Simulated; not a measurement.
# C3H2F3N: results and run times by method

C3H2F3N (SMILES N#CC(F)C(F)F) has 9 atoms, and is taken here as neutral and with spin multiplicity 1. A run at the CCSD(T)/def2-SVP level (108 basis functions) finished in 16 s, on 2 threads of an Intel Xeon Platinum 8259CL (Cascade Lake). Every run below took under a minute.

Neighbour distances: C–F 1.35 to 1.37 Å, C–N 1.16 Å, C–C 1.47 to 1.54 Å, C–H 1.10 Å. Single points, run with an electronic-structure code. Each one ran with 2 threads of an Intel Xeon Platinum 8259CL (Cascade Lake).

| Method | Basis | Energy (hartree) | Correlation energy (hartree) | Wall time | Notes |
| --- | --- | --- | --- | --- | --- |
| MP2 | def2-TZVPP (245 functions) | −469.10305 | −1.39976 | 7.5 s | 7 frozen orbitals |
| CCSD(T) | def2-SVP (108 functions) | −468.27942 | −1.14811 | 16 s | 7 frozen orbitals |

No cost ratio is given, since the runs differ in settings.

Another geometry was used too. Neighbour distances: C–F 1.34 to 1.37 Å, C–N 1.14 Å, C–C 1.46 to 1.54 Å, C–H 1.10 Å. Single point, run with an electronic-structure code. Settings: def2-SVP (108 functions); no search from other starts. r²SCAN-D4 took 1.8 s on 2 threads of an Intel Xeon Platinum 8259CL (Cascade Lake). Result: energy −469.17413 hartree.

The CCSD(T)/def2-SVP run was launched with `dft run input.yaml --threads 2 --pin off --max-ram 4350MiB --events-out events.jsonl --progress --plain --runs-dir runs`.

Each time is the wall time of a single run on a host shared with other jobs, which makes it rough. The times of the program are those of a development build of December 2026. Unless noted, its times include a search for a lower state from other starts. Results belong to these settings; their convergence is not shown here.
